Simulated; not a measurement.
C2H8O2Si at 11 levels of theory: results, times and hardware

C2H8O2Si (SMILES CC(O)(O)[SiH3]) has 13 atoms, and is taken here as neutral and with spin multiplicity 1. A run at the CCSD(T)/def2-TZVPP level (278 basis functions) finished in 3.4 min, on 4 threads of an AMD EPYC 7B13 (Zen 3). Every run below took under five minutes.

Neighbour distances include: Si–C 1.92 Å, C–O 1.41 to 1.42 Å, C–C 1.51 Å, Si–H 1.49 Å. Single points, run with an electronic-structure code. Each one ran with 4 threads of an AMD EPYC 7B13 (Zen 3).

Method      Basis                       Energy (hartree)  Correlation energy (hartree)  HOMO–LUMO gap (eV)  Dipole (D)  Wall time  Notes
LDA         def2-TZVPP (278 functions)  −518.06314        –                             5.83                –           1.5 s
revPBE-D4   def2-TZVPP (278 functions)  −520.95588        –                             5.97                –           2.0 s
B97M-V      def2-TZVPP (278 functions)  −520.94196        –                             6.52                –           7.5 s
r²SCAN-D4   def2-TZVPP (278 functions)  −520.91473        –                             6.70                0.74        4.3 s      also forces
HSE06-D4    def2-TZVPP (278 functions)  −520.67026        –                             7.44                –           3.3 s
PBE0-D4     def2-TZVPP (278 functions)  −520.68931        –                             8.22                –           3.2 s
r²SCANh-D4  def2-TZVPP (278 functions)  −520.90091        –                             7.52                –           4.6 s
PBE-QIDH    def2-TZVPP (278 functions)  −520.56666        –                             –                   –           6.0 s      9 frozen orbitals
MP2         def2-QZVPP (538 functions)  −520.19714        −1.03015                      –                   –           26 s       9 frozen orbitals
RPA@PBE     def2-TZVPP (278 functions)  −520.65663        −1.57272                      –                   –           6.0 s      9 frozen orbitals
CCSD(T)     def2-TZVPP (278 functions)  −520.18764        −1.04047                      –                   –           3.4 min    9 frozen orbitals

On like hardware and at like settings, PBE-QIDH/def2-TZVPP took about 4.1 times as long as LDA/def2-TZVPP, RPA@PBE/def2-TZVPP about 4.1 times and CCSD(T)/def2-TZVPP about 140 times. No ratio to LDA/def2-TZVPP is drawn for r²SCAN-D4/def2-TZVPP or MP2/def2-QZVPP, since the runs differ in settings.

The CCSD(T)/def2-TZVPP run was launched with:
    dft run in.yaml --threads 4 --pin off --events-out ev --progress --plain --max-ram 10444MiB

Times are wall-clock times, each measured once on a host shared with other jobs, which makes it rough. The times of the program are those of a development build of December 2026. Unless noted, its times include a search for a lower state from other starts. The results hold for the settings shown, and need not be converged.
